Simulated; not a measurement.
Si24O47Cl: results and run times by method

The system is a supercell of composition Si24O47Cl. A run at the HSE06 level (72 atoms, 1×1×1 shifted k mesh) took 44 s, on one NVIDIA H100 GPU and 4 threads of an AMD EPYC 7R13 (Zen 3). Every run below took under a minute.

Cell: 72 atoms, edges of 9.902, 9.902 and 10.886 Å, angles of 90°, 90° and 120°, 12.84 Å³ per atom. Single points with forces, populations and analysis of states, computed with an electronic-structure code. Settings: a 1×1×1 shifted k mesh; spin-polarised; symmetry off. Each one ran with one NVIDIA H100 GPU and 4 threads of an AMD EPYC 7R13 (Zen 3).

Method  Basis        Gap (eV)  Largest force (eV/Å)  Net moment (μB)  Wall time
LDA     PAW, 420 eV  1.08      0.302                 1.00             4.9 s
PBE     PAW, 420 eV  1.59      0.147                 1.00             5.4 s
r²SCAN  PAW, 500 eV  2.47      0.487                 1.00             12 s
HSE06   PAW, 420 eV  3.00      0.567                 1.00             44 s
PBE0    PAW, 420 eV  3.77      0.579                 1.00             36 s

No ratio to PBE is drawn for r²SCAN, HSE06 or PBE0, because of different settings or searches for a lower state. From PBE to HSE06 the gap goes from 1.59 to 3.00 eV.

The HSE06 run was launched with:
    dft run in.yaml --threads 4 --pin off --max-ram 61750MiB --runs-dir r --events-out ev --progress --plain --backend cuda --devices 0, --max-vram 37GiB

Each time is the wall time of a single run on a host shared with other jobs, which makes it rough. Other jobs may have used the GPU too. The program was a development build of December 2026, and later builds may differ in speed. With spin, its times can include a search for a lower state. Gaps lie between the cell's highest filled and lowest empty level on the k mesh. The 1×1×1 mesh is coarse, and a denser one would cost more. The results hold for the settings shown, and need not be converged.
